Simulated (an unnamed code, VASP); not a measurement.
# Cs2ScCd2 at 2 levels of theory: results, times and hardware

The system is a crystal of composition Cs2ScCd2. A run at the r²SCAN level (5 atoms, 8×8×4 k mesh) needed 17 min in VASP, with 1 MPI rank on an AMD EPYC (Zen 5).

Starting cell: 5 atoms, space group P4/mmm, edges of 5.526, 5.526 and 6.917 Å, angles of 90°, 42.24 Å³ per atom. Relaxation of cell and atoms, computed with the unnamed code. Settings: plane waves to 420 eV with PAW; a 3×3×3 k mesh; no spin polarisation; PBE on 1 thread of an Intel Xeon Platinum 8488C (Sapphire Rapids). Result: relaxed volume 61.45 Å³/atom, no gap.

Another cell: 5 atoms, space group P4/mmm, edges of 4.154, 4.154 and 12.724 Å, angles of 90°, 43.92 Å³ per atom. Single point with forces and stress, computed with VASP 6.6.1. Settings: plane waves to 550 eV with PAW (Cd, Cs_sv, Sc_sv); an 8×8×4 k mesh; no spin polarisation. r²SCAN took 17 min with 1 MPI rank on an AMD EPYC (Zen 5). Result: no gap, pressure −0.6 GPa, largest force 0.023 eV/Å.

The time of r²SCAN includes a first step with PBE, which took 3.8 min.

Each step of the r²SCAN run was launched with `mpirun -np 1 vasp_std > vasp.out`.

Times are wall-clock times, each measured once on a host shared with other jobs, which makes it rough. Results belong to these settings; their convergence is not shown here.
